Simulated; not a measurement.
# C3H6AlNO at 8 levels of theory: results, times and hardware

C3H6AlNO has 12 atoms, and is taken here as neutral and with spin multiplicity 1. A run at the CCSD(T)/def2-TZVPP level (281 basis functions) finished in 3.3 min, on 4 threads of an Arm Neoverse V2. Every run below took under five minutes.

Neighbour distances include: Al–O 1.88 Å, Al–C 1.95 Å, C–O 1.29 Å, C–N 1.26 to 1.30 Å. Single points, computed with an electronic-structure code. Hardware for each run: 4 threads of an Arm Neoverse V2.

| Method | Basis | Energy (hartree) | Correlation energy (hartree) | HOMO–LUMO gap (eV) | Dipole (D) | Wall time | Notes |
| --- | --- | --- | --- | --- | --- | --- | --- |
| PBE-D4 | def2-TZVPP (281 functions) | −489.99047 | – | 3.52 | 4.35 | 2.4 s | also forces |
| r²SCAN-D4 | def2-TZVPP (281 functions) | −490.25429 | – | 3.94 | 4.47 | 4.5 s | also forces |
| B3LYP-D4 | def2-TZVPP (281 functions) | −490.45957 | – | 5.36 | 4.46 | 4.2 s | also forces |
| PBE0-D4 | def2-TZVPP (281 functions) | −490.01840 | – | 5.78 | – | 2.8 s |  |
| ωB97X-V | def2-TZVPP (281 functions) | −490.29564 | – | 10.36 | – | 7.5 s |  |
| B2PLYP | def2-TZVPP (281 functions) | −490.10149 | – | – | – | 6.0 s | 10 frozen orbitals |
| MP2 | def2-QZVPP (535 functions) | −489.48491 | −1.05768 | – | – | 22 s | 10 frozen orbitals |
| CCSD(T) | def2-TZVPP (281 functions) | −489.48054 | −1.07188 | – | – | 3.3 min | 10 frozen orbitals |

With matching settings and hardware, r²SCAN-D4/def2-TZVPP took about 1.9 times as long as PBE-D4/def2-TZVPP, and B3LYP-D4/def2-TZVPP about 1.8 times. No ratio to PBE-D4/def2-TZVPP is drawn for the other higher levels, since the runs differ in settings.

The CCSD(T)/def2-TZVPP run was launched with `dft run in.yaml --threads 4 --pin off --events-out ev --progress --plain --max-ram 10444MiB`.

Times are wall-clock times, each measured once on a host shared with other jobs, which makes it rough. The times of the program are those of a development build of December 2026. Unless noted, its times include a search for a lower state from other starts. The results hold for the settings shown, and need not be converged.
